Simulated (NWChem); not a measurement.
# PH2 at 2 levels of theory: results, times and hardware

PH2 has 3 atoms, and is taken here with a charge of −2 and with spin multiplicity 2. A run at the PBE0-DH/pc-1 level (28 basis functions) needed 2.5 s in NWChem, on 1 thread of an Intel Xeon Platinum 8488C (Sapphire Rapids).

Neighbour distances: P–H 1.35 Å. Single points, computed with NWChem 7.3.0. Settings: unrestricted. Hardware for each run: 1 thread of an Intel Xeon Platinum 8488C (Sapphire Rapids).

| Method | Basis | Energy (hartree) | Wall time | Notes |
| --- | --- | --- | --- | --- |
| BHLYP | pc-0 (17 functions) | −341.87928 | 1.8 s |  |
| PBE0-DH | pc-1 (28 functions) | −342.17146 | 2.5 s | 5 frozen orbitals |

No ratio is drawn from the two times, since the runs differ in settings. The highest filled level lies above zero in at least one run, where the extra charge is then held only by the finite basis.

The PBE0-DH/pc-1 run was launched with `nwchem h2p.nw > h2p.out`.

Times are wall-clock times, each measured once on a host shared with other jobs, which makes it rough. The results hold for the settings shown, and need not be converged.
